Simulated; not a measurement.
CrBr5 at 3 levels of theory: results, times and hardware

CrBr5 has 6 atoms, and is taken here with a charge of −1 and with spin multiplicity 1. A run at the PBE0-D4/def2-TZVPD level (333 basis functions) finished in 54 s, on 4 threads of an Arm Neoverse V1. Every run below took under a minute.

Neighbour distances: Br–Br 2.88 Å, Cr–Br 2.29 to 2.62 Å. Single points, run with an electronic-structure code. Settings: def2-TZVPD (333 functions); no search from other starts. Hardware for each run: 4 threads of an Arm Neoverse V1.

Method   Energy (hartree)  HOMO–LUMO gap (eV)  Wall time  Notes
LDA      −13895.53140      –                   8.0 s      started from an earlier run
PBE-D4   −13913.38916      –                   13 s       started from an earlier run
PBE0-D4  −13913.79060      1.93                54 s

No ratio to PBE-D4 is drawn for PBE0-D4, since the runs differ in settings.

The PBE0-D4 run was launched with:
    dft run in.yaml --threads 4 --pin off --events-out ev --progress --plain --max-ram 4787MiB

Each time is the wall time of a single run on a shared host, where other jobs can slow it. The times of the program are those of a development build of December 2026. The results hold for the settings shown, and need not be converged.
